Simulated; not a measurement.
# The cost of calculations on In2Al2Sb2As2

The system is an interface cell of composition In2Al2Sb2As2. A run at the HSE06 level (8 atoms, 4×3×2 k mesh) took 17 s, on one NVIDIA H100 GPU and 2 threads of an AMD EPYC 7R13 (Zen 3). Every run below took under a minute.

Cell: 8 atoms, edges of 4.304, 6.087 and 8.649 Å, angles of 90°. Single point with forces, populations and analysis of states, computed with an electronic-structure code. Settings: plane waves to 420 eV with PAW; a 4×3×2 k mesh; no spin polarisation. HSE06 took 17 s on one NVIDIA H100 GPU and 2 threads of an AMD EPYC 7R13 (Zen 3). Result: gap 1.22 eV, largest force 0.043 eV/Å.

Another structure of this composition, at the start: 8 atoms, edges of 4.354, 4.354 and 12.192 Å, angles of 90°. Relaxation of the atoms and part of the cell, run with an electronic-structure code. Further output: populations. Settings: plane waves to 420 eV with PAW; a 6×6×2 k mesh; no spin polarisation. PBEsol took 12 s on one NVIDIA H100 GPU and 2 threads of an AMD EPYC 7R13 (Zen 3). Result: gap 0.31 eV.

The HSE06 run was launched with `dft run in.yaml --threads 2 --pin off --max-ram 19000MiB --runs-dir r --events-out ev --progress --plain --backend cuda --devices 0, --max-vram 18GiB`.

Each time is the wall time of a single run on a shared host, where other jobs can slow it. Other jobs may have used the GPU too. The program was a development build of December 2026, and later builds may differ in speed. Gaps lie between the cell's highest filled and lowest empty level on the k mesh. Results belong to these settings; their convergence is not shown here.
